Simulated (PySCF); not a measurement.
# Timings for C5H5F3O2: revPBE and PBE0

C5H5F3O2 (SMILES CC(=O)C=C(O)C(F)(F)F) has 15 atoms, and is taken here as neutral and with spin multiplicity 1. An NMR calculation at the PBE0/pcSseg-1 level (195 basis functions) finished in 36 s in PySCF, on 1 thread of an Intel Xeon Platinum 8488C (Sapphire Rapids). Every run below took under a minute.

Neighbour distances include: C–F 1.34 Å, C–O 1.23 to 1.32 Å, C–C 1.35 to 1.52 Å, O–H 1.00 Å. NMR calculation, run with PySCF 2.14.0 (with in-house routines). Settings: pcSseg-1 (195 functions); density fitting; continuum solvent, tetrahydrofuran. PBE0 took 36 s on 1 thread of an Intel Xeon Platinum 8488C (Sapphire Rapids). Result: mean C shielding 57.2 ppm, mean H shielding 26.05 ppm, HOMO–LUMO gap 5.85 eV.

Another geometry was used too. Neighbour distances include: C–F 1.34 Å, C–O 1.24 to 1.31 Å, C–C 1.37 to 1.52 Å, O–H 1.02 Å. NMR calculation, run with PySCF 2.14.0 (with in-house routines). Settings: pcSseg-1 (195 functions); density fitting. revPBE took 43 s on 1 thread of an Arm Neoverse V1. Result: mean C shielding 54.8 ppm, mean H shielding 25.61 ppm, HOMO–LUMO gap 3.61 eV.

Each time is the wall time of a single run on a shared host, where other jobs can slow it. The results hold for the settings shown, and need not be converged.
